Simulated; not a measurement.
# CrH2O4 at 3 levels of theory: results, times and hardware

CrH2O4 has 7 atoms, and is taken here with a charge of −1 and with spin multiplicity 2. A run at the PBE0-D4/def2-TZVPD level (226 basis functions) needed 22 s, on 4 threads of an Arm Neoverse V1, building on an earlier run.

Neighbour distances: Cr–O 1.56 to 1.75 Å, O–H 0.98 Å. Single points, run with an electronic-structure code. Settings: def2-TZVPD (226 functions); unrestricted; no search from other starts; started from an earlier run. Each one ran with 4 threads of an Arm Neoverse V1.

| Method | Energy (hartree) | Wall time |
| --- | --- | --- |
| PBE-D4 | −1346.38026 | 15 s |
| r²SCAN-D4 | −1346.72594 | 30 s |
| PBE0-D4 | −1346.31437 | 22 s |

No ratio to PBE-D4 is drawn for r²SCAN-D4 or PBE0-D4, because of a start from an earlier run. The highest filled level lies above zero in at least one run, where the extra charge is then held only by the finite basis.

The PBE0-D4 run was launched with `dft run in.yaml --threads 4 --pin off --events-out ev --progress --plain --max-ram 3916MiB`.

Times are wall-clock times, each measured once on a shared host, where other jobs can slow it. The program was a development build of December 2026, and later builds may differ in speed. Results belong to these settings; their convergence is not shown here.
